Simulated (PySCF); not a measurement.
# The cost of calculations on C5H4ClF3N2

C5H4ClF3N2 (SMILES Cn1nc(C(F)(F)F)cc1Cl) has 15 atoms, and is taken here as neutral and with spin multiplicity 1. An NMR calculation at the PBE0/pcSseg-1 level (214 basis functions) took 38 s in PySCF, on 1 thread of an Arm Neoverse V1. Every run below took under a minute.

Neighbour distances include: C–Cl 1.70 Å, C–F 1.33 to 1.34 Å, N–N 1.33 Å, C–N 1.32 to 1.44 Å. NMR calculations, computed with PySCF 2.14.0 (with in-house routines). Settings: pcSseg-1 (214 functions); density fitting; continuum solvent, chloroform. Each one ran with 1 thread of an Arm Neoverse V1.
- PBE0: 38 s; mean C shielding 73.0 ppm, mean H shielding 26.64 ppm, HOMO–LUMO gap 7.21 eV
- WP04: 38 s; mean C shielding 57.8 ppm, mean H shielding 27.02 ppm, HOMO–LUMO gap 6.04 eV
- ωB97X-D: 49 s; mean C shielding 72.0 ppm, mean H shielding 26.75 ppm, HOMO–LUMO gap 10.80 eV

Times are wall-clock times, each measured once on a host shared with other jobs, which makes it rough. Results belong to these settings; their convergence is not shown here.
